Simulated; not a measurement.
# How long does CCSD(T) take for In2H4O2F2?

In2H4O2F2 has 10 atoms, and is taken here as neutral and with spin multiplicity 1. A run at the CCSD(T)/def2-SVP level (128 basis functions) took 61 s, on 2 threads of an Arm Neoverse V2.

Neighbour distances include: In–In 3.45 Å, In–F 2.02 to 2.33 Å, In–O 2.08 to 2.47 Å, In–H 1.69 Å. Single points, computed with an electronic-structure code. Settings: core potential. Hardware for each run: 2 threads of an Arm Neoverse V2.

| Method | Basis | Energy (hartree) | Correlation energy (hartree) | HOMO–LUMO gap (eV) | Dipole (D) | Wall time | Notes |
| --- | --- | --- | --- | --- | --- | --- | --- |
| PBE0 | def2-SVPD (188 functions) | −732.38927 | – | 5.71 | 0.90 | 11 s | also forces |
| MP2 | def2-TZVPP (280 functions) | −731.27660 | −1.58695 | – | – | 17 s | 12 frozen orbitals |
| CCSD(T) | def2-SVP (128 functions) | −730.22922 | −0.99190 | – | – | 61 s | 12 frozen orbitals |

No ratio to PBE0/def2-SVPD is drawn for MP2/def2-TZVPP or CCSD(T)/def2-SVP, since the runs differ in settings.

The CCSD(T)/def2-SVP run was launched with `dft run input.yaml --threads 2 --pin off --max-ram 6090MiB --events-out events.jsonl --progress --plain --runs-dir runs`.

Each time is the wall time of a single run on a shared host, where other jobs can slow it. The program was a development build of December 2026, and later builds may differ in speed. Unless noted, its times include a search for a lower state from other starts. The results hold for the settings shown, and need not be converged.
